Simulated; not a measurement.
# The cost of calculations on Re5

Re5 has 5 atoms, and is taken here with a charge of +1 and with spin multiplicity 1. A run at the MP2/def2-TZVP level (200 basis functions) finished in 42 s, on 4 threads of an Arm Neoverse V1, building on an earlier run. Every run below took under a minute.

Neighbour distances: Re–Re 2.30 to 3.36 Å. Single points, computed with an electronic-structure code. Settings: def2-TZVP (200 functions); no search from other starts; core potential; started from an earlier run. Each one ran with 4 threads of an Arm Neoverse V1.

| Method | Energy (hartree) | Correlation energy (hartree) | HOMO–LUMO gap (eV) | Wall time | Notes |
| --- | --- | --- | --- | --- | --- |
| PBE-D4 | −391.46528 | – | 0.08 | 7.0 s | also forces |
| B97M-V | −391.05423 | – | 0.23 | 25 s |  |
| r²SCAN-D4 | −391.35173 | – | 0.33 | 11 s |  |
| BHLYP-D4 | −390.27690 | – | 3.33 | 25 s |  |
| LC-ωPBE | −390.97055 | – | 5.92 | 20 s |  |
| PBE0-D4 | −391.06197 | – | 1.70 | 11 s |  |
| MP2 | −389.65690 | −2.75075 | – | 42 s | no frozen orbitals |

No ratio to PBE-D4 is drawn for the higher levels, since the runs differ in settings.

The MP2 run was launched with `dft run in.yaml --threads 4 --pin off --events-out ev --progress --plain --max-ram 4787MiB`.

Each time is the wall time of a single run on a host shared with other jobs, which makes it rough. The times of the program are those of a development build of December 2026. The results hold for the settings shown, and need not be converged.
